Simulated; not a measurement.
The cost of calculations on C3H6FNO

C3H6FNO (SMILES CC(F)OC=N) has 12 atoms, and is taken here as neutral and with spin multiplicity 1. A run at the CCSD(T)/def2-TZVPP level (270 basis functions) finished in 5.1 min, on 4 threads of an Arm Neoverse V1. Every run below took under ten minutes.

Neighbour distances include: C–F 1.37 Å, C–O 1.35 to 1.40 Å, C–N 1.26 Å, C–C 1.50 Å. Single points, run with an electronic-structure code. Hardware for each run: 4 threads of an Arm Neoverse V1.

Method     Basis                       Energy (hartree)  Correlation energy (hartree)  HOMO–LUMO gap (eV)  Dipole (D)  Wall time  Notes
PBE-D4     def2-TZVPP (270 functions)  −347.49987        –                             5.75                2.01        2.8 s      also forces
r²SCAN-D4  def2-TZVPP (270 functions)  −347.70906        –                             6.34                2.10        4.8 s      also forces
B3LYP-D4   def2-TZVPP (270 functions)  −347.90272        –                             7.92                2.15        5.0 s      also forces
PBE0-D4    def2-TZVPP (270 functions)  −347.51102        –                             8.46                –           2.9 s
ωB97X-V    def2-TZVPP (270 functions)  −347.77618        –                             13.31               –           8.0 s
B2PLYP     def2-TZVPP (270 functions)  −347.63480        –                             –                   –           6.5 s      6 frozen orbitals
MP2        def2-QZVPP (522 functions)  −347.27307        −1.27206                      –                   –           37 s       6 frozen orbitals
CCSD(T)    def2-TZVPP (270 functions)  −347.24578        −1.26048                      –                   –           5.1 min    6 frozen orbitals

With matching settings and hardware, r²SCAN-D4/def2-TZVPP took about 1.7 times as long as PBE-D4/def2-TZVPP, and B3LYP-D4/def2-TZVPP about 1.8 times. No ratio to PBE-D4/def2-TZVPP is drawn for the other higher levels, since the runs differ in settings.

The CCSD(T)/def2-TZVPP run was launched with:
    dft run in.yaml --threads 4 --pin off --events-out ev --progress --plain --max-ram 10444MiB

Times are wall-clock times, each measured once on a host shared with other jobs, which makes it rough. The times of the program are those of a development build of December 2026. Unless noted, its times include a search for a lower state from other starts. The results hold for the settings shown, and need not be converged.
